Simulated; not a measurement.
# C4H5GeNO2: results and run times by method

C4H5GeNO2 (SMILES O=Cc1ocn[c]1[GeH3]) has 13 atoms, and is taken here as neutral and with spin multiplicity 1. A run at the CCSD(T)/def2-SVP level (155 basis functions) finished in 68 s, on 2 threads of an Intel Xeon Platinum 8488C (Sapphire Rapids). Every run below took under five minutes.

Neighbour distances include: Ge–C 1.95 Å, C–O 1.22 to 1.37 Å, C–N 1.30 to 1.38 Å, C–C 1.38 to 1.45 Å. Single points, run with an electronic-structure code. Each run used 2 threads of an Intel Xeon Platinum 8488C (Sapphire Rapids).
- MP2 (def2-TZVPP, 335 functions; 16 frozen orbitals): 19 s; energy −2435.55887 hartree, correlation energy −1.53655 hartree
- CCSD(T) (def2-SVP, 155 functions; 16 frozen orbitals): 68 s; energy −2434.68876 hartree, correlation energy −1.34610 hartree

No cost ratio is given, since the runs differ in settings.

Another geometry was used too. Neighbour distances include: Ge–C 1.93 Å, C–O 1.20 to 1.36 Å, C–N 1.30 to 1.36 Å, C–C 1.38 to 1.45 Å. Single point, computed with an electronic-structure code. Settings: def2-SVP (155 functions); no search from other starts. r²SCAN-D4 took 2.7 s on 2 threads of an Intel Xeon Platinum 8488C (Sapphire Rapids). Result: energy −2436.86982 hartree, HOMO–LUMO gap 3.44 eV.

The CCSD(T)/def2-SVP run was launched with `dft run input.yaml --threads 2 --pin off --max-ram 5220MiB --events-out events.jsonl --progress --plain --runs-dir runs`.

Times are wall-clock times, each measured once on a shared host, where other jobs can slow it. The times of the program are those of a development build of December 2026. Unless noted, its times include a search for a lower state from other starts. The results hold for the settings shown, and need not be converged.
